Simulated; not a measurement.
# How long does r²SCAN take for CsVN2?

The system is a crystal of composition CsVN2. A run at the r²SCAN level (4 atoms, 6×10×10 k mesh) finished in 2.1 min, on 1 thread of an Intel Xeon Platinum 8488C (Sapphire Rapids). Every run below took under five minutes.

Cell: 4 atoms, space group Amm2, edges of 5.753, 3.688 and 3.688 Å, angles of 77.1°, 90° and 90°, 19.07 Å³ per atom. Single points with forces, stress and populations, run with an electronic-structure code. Settings: a 6×10×10 k mesh; spin-polarised. Hardware for each run: 1 thread of an Intel Xeon Platinum 8488C (Sapphire Rapids).

| Method | Basis | Gap (eV) | Pressure (GPa) | Largest force (eV/Å) | Net moment (μB) | Wall time | Notes |
| --- | --- | --- | --- | --- | --- | --- | --- |
| PBE | PAW, 420 eV | none | 0.0 | 0.008 | 1.62 | 3.3 min | also bands on a path, DOS, Bader charges and fields on a grid |
| r²SCAN | PAW, 500 eV | none | −0.9 | 0.155 | 1.84 | 2.1 min |  |

No ratio is drawn from the two times, since the runs differ in settings.

The r²SCAN run was launched with `dft run input.yaml --threads 1 --pin off --max-ram 2560MiB --backend cpu --events-out ev --progress --plain --runs-dir out`.

Times are wall-clock times, each measured once on a host shared with other jobs, which makes it rough. The program was a development build of December 2026, and later builds may differ in speed. With spin, its times can include a search for a lower state. Some runs may not have reached the lowest state. Results belong to these settings; their convergence is not shown here.
